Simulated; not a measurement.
Timings for C6H8O: r²SCAN, CCSD(T) and more

C6H8O (SMILES C=C(O)C1C=CC1) has 15 atoms, and is taken here as neutral and with spin multiplicity 1. A run at the CCSD(T)/def2-SVP level (138 basis functions) took 56 s, on 2 threads of an Intel Xeon at 2.5 GHz (Skylake/Cascade Lake). Every run below took under a minute.

Neighbour distances: C–O 1.36 Å, C–C 1.34 to 1.58 Å, O–H 0.97 Å, C–H 1.09 to 1.10 Å. Single points, computed with an electronic-structure code. Each one ran with 2 threads of an Intel Xeon at 2.5 GHz (Skylake/Cascade Lake).

Method   Basis                       Energy (hartree)  Correlation energy (hartree)  Wall time  Notes
MP2      def2-TZVPP (329 functions)  −307.97233        −1.21236                      32 s       7 frozen orbitals
CCSD(T)  def2-SVP (138 functions)    −307.49836        −1.08502                      56 s       7 frozen orbitals

No ratio is drawn from the two times, since the runs differ in settings.

Another geometry was used too. Neighbour distances: C–O 1.37 Å, C–C 1.33 to 1.56 Å, O–H 0.97 Å, C–H 1.07 to 1.09 Å. Single point, run with an electronic-structure code. Settings: def2-SVP (138 functions); no search from other starts. r²SCAN-D4 took 5.1 s on 2 threads of an Intel Xeon at 2.5 GHz (Skylake/Cascade Lake). Result: energy −308.18597 hartree, HOMO–LUMO gap 4.47 eV.

The CCSD(T)/def2-SVP run was launched with:
    dft run input.yaml --threads 2 --pin off --max-ram 5220MiB --events-out events.jsonl --progress --plain --runs-dir runs

Times are wall-clock times, each measured once on a host shared with other jobs, which makes it rough. The times of the program are those of a development build of December 2026. Unless noted, its times include a search for a lower state from other starts. Results belong to these settings; their convergence is not shown here.
